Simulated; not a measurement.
# Timings for C5H7BO: r²SCAN, CCSD(T) and more

C5H7BO (SMILES BC1=CCC=C1O) has 14 atoms, and is taken here as neutral and with spin multiplicity 1. A run at the CCSD(T)/def2-SVP level (133 basis functions) took 20 s, on 2 threads of an Intel Xeon 6975P-C (Granite Rapids). Every run below took under a minute.

Neighbour distances include: C–O 1.35 Å, C–C 1.36 to 1.50 Å, B–C 1.53 Å, O–H 0.97 Å. Single points, computed with an electronic-structure code. Hardware for each run: 2 threads of an Intel Xeon 6975P-C (Granite Rapids).

| Method | Basis | Energy (hartree) | Correlation energy (hartree) | Wall time | Notes |
| --- | --- | --- | --- | --- | --- |
| MP2 | def2-TZVPP (315 functions) | −294.15247 | −1.12893 | 13 s | 7 frozen orbitals |
| CCSD(T) | def2-SVP (133 functions) | −293.70482 | −1.01104 | 20 s | 7 frozen orbitals |

No cost ratio is given, since the runs differ in settings.

Another geometry was used too. Neighbour distances include: C–O 1.35 Å, C–C 1.34 to 1.49 Å, B–C 1.54 Å, O–H 0.96 Å. Single point, computed with an electronic-structure code. Settings: def2-SVP (133 functions); no search from other starts. r²SCAN-D4 took 2.2 s on 2 threads of an Intel Xeon 6975P-C (Granite Rapids). Result: energy −294.37086 hartree, HOMO–LUMO gap 2.68 eV.

The CCSD(T)/def2-SVP run was launched with `dft run input.yaml --threads 2 --pin off --max-ram 5220MiB --events-out events.jsonl --progress --plain --runs-dir runs`.

Times are wall-clock times, each measured once on a shared host, where other jobs can slow it. The times of the program are those of a development build of December 2026. Unless noted, its times include a search for a lower state from other starts. Results belong to these settings; their convergence is not shown here.
